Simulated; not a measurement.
# C2H4ClMg: results and run times by method

C2H4ClMg (SMILES C[C]1[MgH]<-[Cl]1) has 8 atoms, and is taken here as neutral and with spin multiplicity 2. A run at the r²SCAN-D4/def2-SVP level (84 basis functions) took 3.0 s, on 2 threads of an Arm Neoverse V1. Every run below took under ten seconds.

Neighbour distances include: Mg–Cl 2.40 Å, C–Cl 1.80 Å, Mg–C 2.04 Å, C–C 1.48 Å. Single points, run with an electronic-structure code. Settings: unrestricted. Each run used 2 threads of an Arm Neoverse V1.
- r²SCAN-D4 (def2-SVP, 84 functions; no search from other starts): 3.0 s; energy −738.44113 hartree
- HF (STO-3G, 32 functions): 0.14 s; energy −728.78775 hartree

No ratio is drawn from the two times, since the runs differ in settings.

The r²SCAN-D4/def2-SVP run was launched with `dft run input.yaml --threads 2 --pin off --max-ram 4350MiB --events-out events.jsonl --progress --plain --runs-dir runs`.

Each time is the wall time of a single run on a host shared with other jobs, which makes it rough. The program was a development build of December 2026, and later builds may differ in speed. Unless noted, its times include a search for a lower state from other starts. Results belong to these settings; their convergence is not shown here.
